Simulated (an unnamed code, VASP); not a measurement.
# The cost of calculations on NiHg

The system is a crystal of composition NiHg. A run at the HSE06 level (2 atoms, 5×5×5 k mesh) finished in 74 min in VASP, with 4 MPI ranks on an AMD EPYC 7R13 (Zen 3).

Cell: 2 atoms, space group P4/mmm, edges of 2.985, 2.985 and 3.140 Å, angles of 90°, 13.99 Å³ per atom. Single points with forces, stress and populations, computed with VASP 6.6.1. Settings: spin-polarised.

| Method | Basis | k mesh | Gap (eV) | Pressure (GPa) | Wall time | Hardware | Notes |
| --- | --- | --- | --- | --- | --- | --- | --- |
| PBE | PAW (Hg, Ni), 520 eV | 9×9×9 | none | 20.0 | 2.4 min | 1 MPI rank, AMD EPYC 7R43 (Zen 3) | also fields on a grid |
| r²SCAN-D3(BJ)+U | PAW (Hg, Ni), 660 eV | 13×13×12 | none | 9.8 | 17 min | 1 MPI rank, AMD EPYC 7R43 (Zen 3) | U = 2 eV on Ni; also fields on a grid |
| HSE06 | PAW (Hg, Ni), 520 eV | 5×5×5 | none | 15.1 | 74 min | 4 MPI ranks, AMD EPYC 7R13 (Zen 3) |  |

No ratio to PBE is drawn for r²SCAN-D3(BJ)+U or HSE06, since the runs differ in hardware or settings. The times of r²SCAN-D3(BJ)+U and HSE06 include a first step with PBE, which took 3.5 min and 8.0 s.

Starting cell: 2 atoms, edges of 3.092, 3.092 and 3.147 Å, angles of 90°, 15.04 Å³ per atom. Relaxation of cell and atoms, computed with the unnamed code. Further output: fields on a grid. Settings: plane waves to 500 eV with PAW; a 14×14×14 k mesh; no spin polarisation; r²SCAN. Result: relaxed volume 15.05 Å³/atom, no gap.

Each step of the HSE06 run was launched with `mpirun -np 4 vasp_std > vasp.out`.

Each time is the wall time of a single run on a shared host, where other jobs can slow it. The unnamed code was a development build of December 2026. Some runs may not have reached the lowest state. The results hold for the settings shown, and need not be converged.
